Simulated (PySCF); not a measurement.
# C9H13As at 2 levels of theory: results, times and hardware

C9H13As (SMILES C[As](C)Cc1ccccc1) has 23 atoms, and is taken here as neutral and with spin multiplicity 1. A TDDFT calculation at the B3LYP/def2-SVPD level (322 basis functions) took 2.8 min in PySCF, on 1 thread of an Arm Neoverse N1. Every run below took under five minutes.

Neighbour distances: C–As 1.96 to 1.99 Å, C–C 1.39 to 1.49 Å, C–H 1.09 to 1.10 Å. TDDFT calculation with polarisability, run with PySCF 2.14.0 (with in-house routines). Settings: def2-SVPD (322 functions); density fitting. B3LYP (6 singlets) took 2.8 min on 1 thread of an Arm Neoverse N1. Result: lowest singlet excitation 5.02 eV, HOMO–LUMO gap 5.76 eV.

The geometry is the same as above. Single point, computed with PySCF 2.14.0 (with in-house routines). Settings: ma-def2-SVP (263 functions); density fitting. ωB97X-D3(BJ) took 54 s on 1 thread of an Arm Neoverse N1. Result: energy −2586.28829 hartree, HOMO–LUMO gap 10.05 eV, dipole 1.04 D.

Each time is the wall time of a single run on a shared host, where other jobs can slow it. The results hold for the settings shown, and need not be converged.
